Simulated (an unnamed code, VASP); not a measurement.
# The cost of calculations on Hf7CoO15

The system is a supercell of composition Hf7CoO15 with a charge of −1 per cell. A run at the r²SCANh level (23 atoms, 1×1×1 shifted k mesh) finished in 51 s in the unnamed code, on 8 threads of an Arm Neoverse V1.

Cell: 23 atoms, edges of 7.192, 7.352 and 7.330 Å, angles of 58.7°, 60.8° and 60.5°, 11.91 Å³ per atom. Single points with forces, run with the unnamed code. Settings: a 1×1×1 shifted k mesh; no spin polarisation. Hardware for each run: 8 threads of an Arm Neoverse V1.

| Method | Basis | Gap (eV) | Largest force (eV/Å) | Wall time |
| --- | --- | --- | --- | --- |
| PBE | PAW (an earlier set), 420 eV | 0.04 | 2.479 | 5.0 s |
| r²SCANh | PAW (an earlier set), 500 eV | 1.79 | 3.143 | 51 s |

No cost ratio is given, since the runs differ in settings. At one k point in this cell, the results of r²SCANh may be off. The forces show that the atoms are well away from equilibrium.

Another structure of this composition: 23 atoms, edges of 7.471, 6.784 and 7.336 Å, angles of 63.8°, 65.7° and 61.7°, 12.35 Å³ per atom. Single points with forces, stress and populations, computed with VASP 6.6.1. Settings: spin-polarised; total moment held. Each one ran with 1 MPI rank on an Intel Xeon.

| Method | Basis | k mesh | Largest force (eV/Å) | Net moment (μB) | Notes |
| --- | --- | --- | --- | --- | --- |
| PBE | PAW (Co, Hf_pv, O), 520 eV | 1×1×1 | 0.388 | 2.00 |  |
| r²SCAN | PAW (Co, Hf_pv, O), 580 eV | 1×1×1 shifted | 0.425 | 2.00 | symmetry off; also fields on a grid |

The r²SCANh run was launched with `dft run input.yaml --threads 8 --pin off --max-ram 18841MiB --backend cpu --events-out ev --progress --plain --runs-dir out`.

Each time is the wall time of a single run on a host shared with other jobs, which makes it rough. The unnamed code was a development build of December 2026, and later builds may differ in speed. Gaps lie between the cell's highest filled and lowest empty level on the k mesh. The 1×1×1 mesh is coarse, and a denser one would cost more. The results hold for the settings shown, and need not be converged.
